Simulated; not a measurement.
What HF and r²SCAN cost for CH4BeSe

CH4BeSe has 7 atoms, and is taken here as neutral and with spin multiplicity 1. A run at the r²SCAN-D4/def2-SVP level (75 basis functions) finished in 1.1 s, on 2 threads of an Intel Xeon Platinum 8488C (Sapphire Rapids). Every run below took under ten seconds.

Neighbour distances: Be–C 1.74 Å, C–H 1.09 Å, Be–H 1.27 Å. No bond of normal length joins CH4Be and Se, which come within 2.32 Å. Single points, run with an electronic-structure code. Hardware for each run: 2 threads of an Intel Xeon Platinum 8488C (Sapphire Rapids).

Method     Basis                    Energy (hartree)  Wall time  Notes
r²SCAN-D4  def2-SVP (75 functions)  −2456.31283       1.1 s      no search from other starts
HF         STO-3G (32 functions)    −2427.59060       0.14 s

No ratio is drawn from the two times, since the runs differ in settings.

The r²SCAN-D4/def2-SVP run was launched with:
    dft run input.yaml --threads 2 --pin off --max-ram 4350MiB --events-out events.jsonl --progress --plain --runs-dir runs

Times are wall-clock times, each measured once on a shared host, where other jobs can slow it. The program was a development build of December 2026, and later builds may differ in speed. Unless noted, its times include a search for a lower state from other starts. The results hold for the settings shown, and need not be converged.
